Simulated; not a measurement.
# The cost of calculations on Ag2S2

Ag2S2 has 4 atoms, and is taken here with a charge of −1 and with spin multiplicity 2. A run at the CCSD(T)/def2-SVPD level (122 basis functions) finished in 38 s, on 4 threads of an Arm Neoverse V2, building on an earlier run.

Neighbour distances: Ag–Ag 2.85 Å, Ag–S 2.46 Å. Single points, run with an electronic-structure code. Settings: unrestricted; no search from other starts. Each run used 4 threads of an Arm Neoverse V2.

| Method | Basis | Energy (hartree) | Correlation energy (hartree) | Wall time | Notes |
| --- | --- | --- | --- | --- | --- |
| PBE-D4 | def2-TZVPD (172 functions) | −1090.22803 | – | 4.0 s | core potential; started from an earlier run |
| revPBE-D4 | def2-TZVPD (172 functions) | −1090.51549 | – | 4.0 s | core potential; started from an earlier run |
| r²SCAN-D4 | def2-TZVPD (172 functions) | −1090.57865 | – | 12 s | core potential; started from an earlier run |
| HF | STO-3G (72 functions) | −11079.56967 | – | 7.5 s |  |
| B3LYP-D4 | def2-TZVPD (172 functions) | −1090.67270 | – | 7.0 s | core potential; started from an earlier run |
| BHLYP-D4 | def2-TZVPD (172 functions) | −1090.31638 | – | 15 s | core potential; started from an earlier run |
| r²SCAN0-D4 | def2-TZVPD (172 functions) | −1090.47694 | – | 29 s | core potential; started from an earlier run |
| B2PLYP | def2-TZVPD (172 functions) | −1089.97560 | – | 11 s | 10 frozen orbitals; core potential; started from an earlier run |
| MP2 | def2-TZVPD (172 functions) | −1088.73700 | −1.34097 | 4.4 s | 10 frozen orbitals; core potential; started from an earlier run |
| RPA@PBE | def2-TZVPD (172 functions) | −1089.18311 | −1.87767 | 8.0 s | 10 frozen orbitals; core potential; started from an earlier run |
| CCSD(T) | def2-SVPD (122 functions) | −1088.10842 | −1.03583 | 38 s | 10 frozen orbitals; core potential; started from an earlier run |

No ratio to PBE-D4/def2-TZVPD is drawn for the higher levels, because of different settings or a start from an earlier run. The highest filled level lies above zero in at least one run, where the extra charge is then held only by the finite basis. ⟨S²⟩ of the unrestricted determinant reaches 1.99, against 0.75 for a pure spin state.

The CCSD(T)/def2-SVPD run was launched with `dft run in.yaml --threads 4 --pin off --events-out ev --progress --plain --max-ram 3916MiB`.

Times are wall-clock times, each measured once on a shared host, where other jobs can slow it. The program was a development build of December 2026, and later builds may differ in speed. Results belong to these settings; their convergence is not shown here.
